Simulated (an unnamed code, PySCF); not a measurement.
How long does CCSD(T) take for C2H6O3Si?

C2H6O3Si (SMILES CC(=O)O[SiH2]O) has 12 atoms, and is taken here as neutral and with spin multiplicity 1. A run at the CCSD(T)/def2-SVP level (118 basis functions) finished in 24 s in the unnamed code, on 2 threads of an Intel Xeon at 2.7 GHz.

Neighbour distances include: Si–O 1.64 to 1.72 Å, C–O 1.21 to 1.33 Å, C–C 1.50 Å, Si–H 1.49 Å. NMR calculations, run with PySCF 2.14.0 (with in-house routines). Settings: pcSseg-1 (139 functions); density fitting. Hardware for each run: 1 thread of an Arm Neoverse V1.

Method     Mean C shielding (ppm)  Mean H shielding (ppm)  HOMO–LUMO gap (eV)
B97-D      80.9                    27.76                   5.59
PBE        79.8                    27.49                   5.47
B3LYP      76.4                    27.76                   7.75
BHandHLYP  79.7                    27.86                   11.14
PBE0       82.1                    27.62                   8.30

Another geometry was used too. Neighbour distances include: Si–O 1.65 to 1.72 Å, C–O 1.21 to 1.33 Å, C–C 1.50 Å, Si–H 1.48 to 1.49 Å. Single points, computed with the unnamed code. Hardware for each run: 2 threads of an Intel Xeon at 2.7 GHz.

Method   Basis                       Energy (hartree)  Correlation energy (hartree)  Wall time  Notes
MP2      def2-TZVPP (281 functions)  −594.16863        −1.15130                      13 s       10 frozen orbitals
CCSD(T)  def2-SVP (118 functions)    −593.51960        −0.98193                      24 s       10 frozen orbitals

No cost ratio is given, since the runs differ in settings.

Another geometry was used too. Neighbour distances include: Si–O 1.62 to 1.67 Å, C–O 1.20 to 1.33 Å, C–C 1.50 Å, Si–H 1.45 to 1.46 Å. Single point, computed with the unnamed code. Settings: def2-SVP (118 functions); no search from other starts. r²SCAN-D4 took 2.5 s on 2 threads of an Intel Xeon at 2.7 GHz. Result: energy −594.57559 hartree.

The CCSD(T)/def2-SVP run was launched with:
    dft run input.yaml --threads 2 --pin off --max-ram 4350MiB --events-out events.jsonl --progress --plain --runs-dir runs

Times are wall-clock times, each measured once on a host shared with other jobs, which makes it rough. The times of the unnamed code are those of a development build of December 2026. Unless noted, its times include a search for a lower state from other starts. Results belong to these settings; their convergence is not shown here.
